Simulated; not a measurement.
# Timings for C3H10BGa: r²SCAN, CCSD(T) and more

C3H10BGa (SMILES B[CH2][Ga]([CH3])[CH3]) has 15 atoms, and is taken here as neutral and with spin multiplicity 1. A run at the CCSD(T)/def2-SVP level (138 basis functions) needed 15 s, on 2 threads of an Intel Xeon 6975P-C (Granite Rapids). Every run below took under a minute.

Neighbour distances: Ga–C 1.96 to 2.03 Å, B–C 1.51 Å, C–H 1.10 Å, B–H 1.21 Å. Single points, computed with an electronic-structure code. Each run used 2 threads of an Intel Xeon 6975P-C (Granite Rapids).

| Method | Basis | Energy (hartree) | Correlation energy (hartree) | HOMO–LUMO gap (eV) | Dipole (D) | Wall time | Notes |
| --- | --- | --- | --- | --- | --- | --- | --- |
| PBE0 | def2-SVPD (198 functions) | −2069.24671 | – | 6.11 | 1.92 | 5.4 s | also forces |
| MP2 | def2-TZVPP (312 functions) | −2068.28057 | −0.87607 | – | – | 8.4 s | 13 frozen orbitals |
| CCSD(T) | def2-SVP (138 functions) | −2067.81729 | −0.81959 | – | – | 15 s | 13 frozen orbitals |

No ratio to PBE0/def2-SVPD is drawn for MP2/def2-TZVPP or CCSD(T)/def2-SVP, since the runs differ in settings.

Another geometry was used too. Neighbour distances: Ga–C 2.05 to 2.09 Å, B–C 1.53 Å, C–H 1.09 Å, B–H 1.17 to 1.18 Å. Single point, computed with an electronic-structure code. Settings: def2-SVP (138 functions); no search from other starts. r²SCAN-D4 took 1.6 s on 2 threads of an Intel Xeon 6975P-C (Granite Rapids). Result: energy −2069.56732 hartree, HOMO–LUMO gap 4.55 eV.

The CCSD(T)/def2-SVP run was launched with `dft run input.yaml --threads 2 --pin off --max-ram 5220MiB --events-out events.jsonl --progress --plain --runs-dir runs`.

Each time is the wall time of a single run on a host shared with other jobs, which makes it rough. The times of the program are those of a development build of December 2026. Unless noted, its times include a search for a lower state from other starts. Results belong to these settings; their convergence is not shown here.
